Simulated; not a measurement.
# Timings for C48H38S2: PBE and PBE0

C48H38S2 (SMILES SC=Cc1ccc(C=Cc2ccc(C=Cc3ccc(C=Cc4ccc(C=Cc5ccc(C=Cc6ccc(S)cc6)cc5)cc4)cc3)cc2)cc1) has 88 atoms, and is taken here as neutral and with spin multiplicity 3, which need not be its ground state. A run at the PBE0-D4/def2-SVP level (898 basis functions) took 63 s, on one NVIDIA H100 GPU and 4 threads of an AMD EPYC 7R13 (Zen 3). Every run below took under five minutes.

Neighbour distances: C–S 1.76 to 1.77 Å, C–C 1.36 to 1.46 Å, S–H 1.36 Å, C–H 1.10 Å. Single points, run with an electronic-structure code. Settings: def2-SVP (898 functions); unrestricted; no search from other starts; density fitting. Hardware for each run: one NVIDIA H100 GPU and 4 threads of an AMD EPYC 7R13 (Zen 3).
- PBE-D4 (started from an earlier run): 21 s; energy −2644.13345 hartree
- PBE0-D4: 63 s; energy −2644.33831 hartree

No cost ratio is given, since the runs differ in settings.

The PBE0-D4 run was launched with `dft run in.yaml --threads 4 --pin off --events-out ev --progress --plain --max-ram 66560MiB --backend cuda --devices 0, --max-vram 37GiB`.

Times are wall-clock times, each measured once on a host shared with other jobs, which makes it rough. Other jobs may have used the GPU too. The times of the program are those of a development build of December 2026. Results belong to these settings; their convergence is not shown here.
